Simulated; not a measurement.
# What PBE0 and CCSD(T) cost for C3H3GaLi

C3H3GaLi (SMILES [LiH-][C]1=[C]2[CH2][Ga]12) has 8 atoms, and is taken here with a charge of −1 and with spin multiplicity 1. A run at the CCSD(T)/def2-SVPD level (134 basis functions) took 26 s, on 2 threads of an Arm Neoverse V1. Every run below took under a minute.

Neighbour distances include: Ga–C 2.13 to 2.30 Å, C–C 1.27 to 1.41 Å, Li–C 2.04 Å, C–H 1.10 Å. Single points, run with an electronic-structure code. Each run used 2 threads of an Arm Neoverse V1.

| Method | Basis | Energy (hartree) | Correlation energy (hartree) | HOMO–LUMO gap (eV) | Wall time | Notes |
| --- | --- | --- | --- | --- | --- | --- |
| PBE0 | def2-TZVPD (209 functions) | −2048.08817 | – | 3.90 | 8.1 s | also forces |
| MP2 | def2-TZVPPD (238 functions) | −2046.79177 | −0.75824 | – | 7.5 s | 12 frozen orbitals |
| CCSD(T) | def2-SVPD (134 functions) | −2046.34829 | −0.69734 | – | 26 s | 12 frozen orbitals |

No ratio to PBE0/def2-TZVPD is drawn for MP2/def2-TZVPPD or CCSD(T)/def2-SVPD, since the runs differ in settings.

The CCSD(T)/def2-SVPD run was launched with `dft run input.yaml --threads 2 --pin off --max-ram 4350MiB --events-out events.jsonl --progress --plain --runs-dir runs`.

Each time is the wall time of a single run on a host shared with other jobs, which makes it rough. The times of the program are those of a development build of December 2026. Unless noted, its times include a search for a lower state from other starts. The results hold for the settings shown, and need not be converged.
